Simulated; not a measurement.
# C5H3NO2S at 3 levels of theory: results, times and hardware

C5H3NO2S (SMILES O=Cc1cc(=O)cns1) has 12 atoms, and is taken here as neutral and with spin multiplicity 1. A run at the CCSD(T)/def2-SVP level (145 basis functions) needed 43 s, on 4 threads of an Arm Neoverse V1.

Neighbour distances include: N–S 1.67 Å, C–S 1.75 Å, C–O 1.21 to 1.22 Å, C–N 1.29 Å. Single points, computed with an electronic-structure code. Each one ran with 4 threads of an Arm Neoverse V1.

| Method | Basis | Energy (hartree) | Correlation energy (hartree) | Wall time | Notes |
| --- | --- | --- | --- | --- | --- |
| MP2 | def2-TZVPP (332 functions) | −794.49021 | −1.59160 | 14 s | 13 frozen orbitals |
| CCSD(T) | def2-SVP (145 functions) | −793.66890 | −1.37654 | 43 s | 13 frozen orbitals |

No cost ratio is given, since the runs differ in settings.

Another geometry was used too. Neighbour distances include: N–S 1.61 Å, C–S 1.75 Å, C–O 1.20 to 1.22 Å, C–N 1.28 Å. Single point, run with an electronic-structure code. Settings: def2-SVP (145 functions); no search from other starts. r²SCAN-D4 took 2.2 s on 4 threads of an Arm Neoverse V1. Result: energy −795.01972 hartree.

The CCSD(T)/def2-SVP run was launched with `dft run input.yaml --threads 4 --pin off --max-ram 7830MiB --events-out events.jsonl --progress --plain --runs-dir runs`.

Each time is the wall time of a single run on a shared host, where other jobs can slow it. The program was a development build of December 2026, and later builds may differ in speed. Unless noted, its times include a search for a lower state from other starts. Results belong to these settings; their convergence is not shown here.
